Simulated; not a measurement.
# How long does CCSD(T) take for CH7GeOSi?

CH7GeOSi has 11 atoms, and is taken here with a charge of +1 and with spin multiplicity 1. A run at the CCSD(T)/def2-SVP level (113 basis functions) needed 18 s, on 2 threads of an Intel Xeon Platinum 8259CL (Cascade Lake). Every run below took under a minute.

Neighbour distances include: Ge–O 1.98 Å, Si–O 1.84 Å, Si–C 1.85 Å, Ge–H 1.61 Å. Single points, run with an electronic-structure code. Each one ran with 2 threads of an Intel Xeon Platinum 8259CL (Cascade Lake).

| Method | Basis | Energy (hartree) | Correlation energy (hartree) | Wall time | Notes |
| --- | --- | --- | --- | --- | --- |
| MP2 | def2-TZVPP (250 functions) | −2481.73177 | −0.76414 | 13 s | 16 frozen orbitals |
| CCSD(T) | def2-SVP (113 functions) | −2481.16098 | −0.70014 | 18 s | 16 frozen orbitals |

No ratio is drawn from the two times, since the runs differ in settings.

Another geometry was used too. Neighbour distances include: Ge–O 1.96 Å, Si–O 1.87 Å, Si–C 1.88 Å, Ge–H 1.62 Å. Single point, computed with an electronic-structure code. Settings: def2-SVP (113 functions); no search from other starts. r²SCAN-D4 took 2.6 s on 2 threads of an Intel Xeon Platinum 8259CL (Cascade Lake). Result: energy −2483.25911 hartree, HOMO–LUMO gap 3.20 eV.

The CCSD(T)/def2-SVP run was launched with `dft run input.yaml --threads 2 --pin off --max-ram 4350MiB --events-out events.jsonl --progress --plain --runs-dir runs`.

Each time is the wall time of a single run on a shared host, where other jobs can slow it. The times of the program are those of a development build of December 2026. Unless noted, its times include a search for a lower state from other starts. Results belong to these settings; their convergence is not shown here.
